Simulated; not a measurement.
# The cost of calculations on CHAlNSe

CHAlNSe has 5 atoms, and is taken here with a charge of +1 and with spin multiplicity 1. A run at the r²SCAN-D4/def2-SVP level (83 basis functions) finished in 1.1 s, on 1 thread of an Intel Xeon 6975P-C (Granite Rapids). Every run below took under ten seconds.

Neighbour distances include: Al–Se 2.27 Å, C–Se 1.90 Å, Al–C 2.25 Å, C–N 1.15 Å. Single points, run with an electronic-structure code. Each one ran with 1 thread of an Intel Xeon 6975P-C (Granite Rapids).

| Method | Basis | Energy (hartree) | HOMO–LUMO gap (eV) | Wall time | Notes |
| --- | --- | --- | --- | --- | --- |
| r²SCAN-D4 | def2-SVP (83 functions) | −2736.60022 | 4.39 | 1.1 s | no search from other starts |
| HF | STO-3G (38 functions) | −2704.10961 | – | 0.20 s |  |

No cost ratio is given, since the runs differ in settings.

The r²SCAN-D4/def2-SVP run was launched with `dft run input.yaml --threads 1 --pin off --max-ram 2610MiB --events-out events.jsonl --progress --plain --runs-dir runs`.

Each time is the wall time of a single run on a shared host, where other jobs can slow it. The program was a development build of December 2026, and later builds may differ in speed. Unless noted, its times include a search for a lower state from other starts. The results hold for the settings shown, and need not be converged.
